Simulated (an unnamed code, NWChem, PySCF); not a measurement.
The cost of calculations on CH3O3Re

CH3O3Re (SMILES [CH3][Re](=[O])(=[O])=[O]) has 8 atoms, and is taken here as neutral and with spin multiplicity 1. A run at the CCSD(T)/def2-TZVPP level (222 basis functions) finished in 3.0 min in the unnamed code, on 4 threads of an Arm Neoverse V1.

Neighbour distances: Re–O 1.70 Å, Re–C 2.07 Å, C–H 1.09 Å. Single points, computed with the unnamed code. Settings: core potential.

Method     Basis                       Energy (hartree)  Correlation energy (hartree)  HOMO–LUMO gap (eV)  Dipole (D)  Wall time  Hardware                    Notes
BLYP-D4    def2-TZVPP (222 functions)  −344.11549        –                             4.40                –           1.9 s      4 threads, Arm Neoverse V1
revPBE-D4  def2-TZVPP (222 functions)  −344.17249        –                             4.43                –           1.9 s      4 threads, Arm Neoverse V1
B97M-V     def2-TZVPP (222 functions)  −344.05952        –                             5.01                –           8.0 s      4 threads, Arm Neoverse V1
r²SCAN-D4  def2-TZVPP (222 functions)  −344.05744        –                             4.84                3.10        4.1 s      4 threads, Arm Neoverse V1  also forces
HF         def2-SVP (103 functions)    −341.48318        –                             13.90               –           4.8 s      1 thread, Arm Neoverse V1
HSE06-D4   def2-TZVPP (222 functions)  −343.81171        –                             6.05                –           2.6 s      4 threads, Arm Neoverse V1
LC-ωPBE    def2-TZVPP (222 functions)  −343.95868        –                             11.87               –           2.2 s      4 threads, Arm Neoverse V1
PBE0-D4    def2-TZVPP (222 functions)  −343.82384        –                             6.84                –           2.4 s      4 threads, Arm Neoverse V1
PBE-QIDH   def2-TZVPP (222 functions)  −343.68119        –                             –                   –           5.5 s      4 threads, Arm Neoverse V1  4 frozen orbitals
MP2        def2-QZVPP (406 functions)  −343.53953        −1.66106                      –                   –           17 s       4 threads, Arm Neoverse V1  4 frozen orbitals
RPA@PBE    def2-TZVPP (222 functions)  −343.90737        −2.13146                      –                   –           5.5 s      4 threads, Arm Neoverse V1  4 frozen orbitals
CCSD(T)    def2-TZVPP (222 functions)  −343.38504        −1.52005                      –                   –           3.0 min    4 threads, Arm Neoverse V1  4 frozen orbitals

At the same numerical settings on the same kind of machine, PBE-QIDH/def2-TZVPP took about 2.9 times as long as BLYP-D4/def2-TZVPP, RPA@PBE/def2-TZVPP about 2.9 times and CCSD(T)/def2-TZVPP about 95 times. No ratio to BLYP-D4/def2-TZVPP is drawn for r²SCAN-D4/def2-TZVPP or MP2/def2-QZVPP, since the runs differ in settings.

Another geometry was used too. Neighbour distances: Re–O 1.65 Å, Re–C 2.19 Å, C–H 1.09 Å. Single points, computed with PySCF 2.14.0. Settings: def2-SVP (103 functions); core potential. Each one ran with 1 thread of an Intel Xeon at 2.7 GHz.

Method   Energy (hartree)  Correlation energy (hartree)  HOMO–LUMO gap (eV)  Dipole (D)  Notes
PBE      −343.53529        –                             4.48                1.51
r²SCAN   −343.66410        –                             4.90                1.52
HF       −341.47116        –                             14.67               1.79        also forces
B3LYP    −343.76397        –                             6.56                1.57
CCSD(T)  −342.63896        −1.16779                      –                   –           4 frozen orbitals

Neighbour distances: Re–O 1.70 Å, Re–C 2.07 Å, C–H 1.09 Å. Single points with forces, run with NWChem 7.3.0. Settings: def2-SVP (103 functions); core potential. Hardware for each run: 1 thread of an AMD EPYC 7R43 (Zen 3).

Method  Energy (hartree)  Correlation energy (hartree)  HOMO–LUMO gap (eV)  Dipole (D)  Notes
SVWN5   −341.73590        –                             4.44                3.13
HF      −341.48318        –                             13.90               3.79
PBE0    −343.46415        –                             6.85                3.20
MP2     −342.69747        −1.21429                      –                   –           4 frozen orbitals

Neighbour distances at the start: Re–O 1.72 Å, Re–C 2.08 Å, C–H 1.11 Å. Geometry optimisations, run with the unnamed code. Settings: core potential.

Method     Basis                       Energy (hartree)  Dipole (D)  Wall time  Hardware
LDA        def2-SVP (103 functions)    −341.72401        3.31        3.7 s      4 threads, Arm Neoverse V2
r²SCAN-D4  def2-TZVPP (222 functions)  −344.05780        3.20        33 s       4 threads, Arm Neoverse V1
B3LYP-D4   def2-TZVPP (222 functions)  −344.16105        3.12        28 s       4 threads, Arm Neoverse V1

No ratio to LDA/def2-SVP is drawn for r²SCAN-D4/def2-TZVPP or B3LYP-D4/def2-TZVPP, since the runs differ in hardware and settings.

The CCSD(T)/def2-TZVPP run was launched with:
    dft run in.yaml --threads 4 --pin off --events-out ev --progress --plain --max-ram 10444MiB

Times are wall-clock times, each measured once on a shared host, where other jobs can slow it. The unnamed code was a development build of December 2026, and later builds may differ in speed. Unless noted, its times include a search for a lower state from other starts. The results hold for the settings shown, and need not be converged.
